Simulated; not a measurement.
The cost of calculations on GeSe

GeSe has 2 atoms, and is taken here as neutral and with spin multiplicity 5, which need not be its ground state. A run at the CCSD(T)/def2-QZVPP level (178 basis functions) needed 14 min, on 1 thread of an AMD EPYC 7R43 (Zen 3).

Neighbour distances: Ge–Se 2.40 Å. Single points, run with an electronic-structure code. Settings: def2-QZVPP (178 functions). Hardware for each run: 1 thread of an AMD EPYC 7R43 (Zen 3).

Method   Energy (hartree)  Correlation energy (hartree)  Wall time  Notes
BLYP     −4478.61242       –                             52 s       unrestricted
PBE      −4477.83917       –                             25 s       unrestricted
B97M-V   −4477.66666       –                             2.4 min    unrestricted
r²SCAN   −4478.48759       –                             42 s       unrestricted
HF       −4475.22319       –                             36 s       unrestricted
B3LYP    −4478.58827       –                             67 s       unrestricted
PBE0     −4477.96502       –                             59 s       unrestricted
ωB97M-V  −4478.25797       –                             72 s       unrestricted
B2PLYP   −4477.68245       –                             60 s       28 frozen orbitals; unrestricted
CCSD(T)  −4475.44265       −0.22852                      14 min     28 frozen orbitals; restricted open-shell

No ratio to PBE is drawn for the higher levels, because of different settings or searches for a lower state.

The CCSD(T) run was launched with:
    dft run in.yaml --threads 1 --pin off --events-out ev --progress --plain --max-ram 2393MiB

Times are wall-clock times, each measured once on a host shared with other jobs, which makes it rough. The times of the program are those of a development build of December 2026. Unless noted, its times include a search for a lower state from other starts. The results hold for the settings shown, and need not be converged.
